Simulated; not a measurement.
# What r²SCAN and HSE06 cost for Li31FeF32

The system is a supercell of composition Li31FeF32 with a charge of +1 per cell. A run at the HSE06 level (64 atoms, 1×1×1 shifted k mesh) took 99 s, on 7 threads of an Arm Neoverse V2. Every run below took under five minutes.

Cell: 64 atoms, edges of 8.015 Å, angles of 90°, 8.05 Å³ per atom. Single points with forces, populations and analysis of states, run with an electronic-structure code. Settings: a 1×1×1 shifted k mesh; no spin polarisation; symmetry off. Hardware for each run: 7 threads of an Arm Neoverse V2.

| Method | Basis | Gap (eV) | Largest force (eV/Å) | Wall time |
| --- | --- | --- | --- | --- |
| r²SCAN | PAW, 500 eV | 2.63 | 0.138 | 16 s |
| HSE06 | PAW, 420 eV | 5.52 | 0.081 | 99 s |

No ratio is drawn from the two times, since the runs differ in settings.

The HSE06 run was launched with `dft run in.yaml --threads 7 --pin off --max-ram 13300MiB --runs-dir r --events-out ev --progress --plain`.

Times are wall-clock times, each measured once on a shared host, where other jobs can slow it. The times of the program are those of a development build of December 2026. Gaps lie between the cell's highest filled and lowest empty level on the k mesh. The 1×1×1 mesh is coarse, and a denser one would cost more. The results hold for the settings shown, and need not be converged.
